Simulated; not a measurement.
# What PBE and r²SCAN cost for GdRh3B2

The system is a crystal of composition GdRh3B2. A relaxation of cell and atoms at the r²SCAN level (6 atoms, 9×9×10 k mesh) needed 34 s, on 8 threads of an Intel Xeon 6975P-C (Granite Rapids). Every run below took under a minute.

Starting cell: 6 atoms, space group P6/mmm, edges of 5.421, 5.421 and 3.122 Å, angles of 90°, 90° and 120°, 13.24 Å³ per atom. Relaxations of cell and atoms, run with an electronic-structure code. Further output: populations and fields on a grid. Settings: a 9×9×10 k mesh; spin-polarised.
- PBE (plane waves to 420 eV with PAW): 31 s on 8 threads of an Arm Neoverse V1; relaxed volume 13.37 Å³/atom, no gap, net moment 7.02 μB
- PBEsol (plane waves to 420 eV with PAW): 36 s on 8 threads of an Arm Neoverse V1; relaxed volume 12.94 Å³/atom, no gap, net moment 7.01 μB
- r²SCAN (plane waves to 500 eV with PAW): 34 s on 8 threads of an Intel Xeon 6975P-C (Granite Rapids); relaxed volume 13.18 Å³/atom, no gap, net moment 7.08 μB

No ratio to PBE is drawn for r²SCAN, since the runs differ in hardware and settings.

The r²SCAN run was launched with `dft run input.yaml --threads 8 --pin off --max-ram 14336MiB --backend cpu --events-out ev --progress --plain --runs-dir out`.

Each time is the wall time of a single run on a host shared with other jobs, which makes it rough. The program was a development build of December 2026, and later builds may differ in speed. Some runs may not have reached the lowest state. Results belong to these settings; their convergence is not shown here.
